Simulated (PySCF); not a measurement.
# What revPBE and PBE0 cost for C5H9BO2

C5H9BO2 (SMILES C1COB(C2CC2)O1) has 17 atoms, and is taken here as neutral and with spin multiplicity 1. An NMR calculation at the PBE0/6-311G** level (198 basis functions) took 29 s in PySCF, on 1 thread of an Arm Neoverse V2. Every run below took under five minutes.

Neighbour distances include: C–O 1.41 Å, B–O 1.37 Å, C–C 1.49 to 1.55 Å, B–C 1.56 Å. NMR calculations, computed with PySCF 2.14.0 (with in-house routines). Settings: density fitting.

| Method | Basis | Mean C shielding (ppm) | Mean H shielding (ppm) | HOMO–LUMO gap (eV) | Wall time | Hardware | Notes |
| --- | --- | --- | --- | --- | --- | --- | --- |
| revPBE | ANO-RCC-VDZP (157 functions) | 157.8 | 29.53 | 6.02 | 1.8 min | 1 thread, Arm Neoverse V1 | also field gradients |
| PBE0 | 6-311G** (198 functions) | 161.6 | 29.79 | 9.01 | 29 s | 1 thread, Arm Neoverse V2 | continuum solvent, dichloromethane |

No cost ratio is given, since the runs differ in hardware and settings.

Each time is the wall time of a single run on a shared host, where other jobs can slow it. The results hold for the settings shown, and need not be converged.
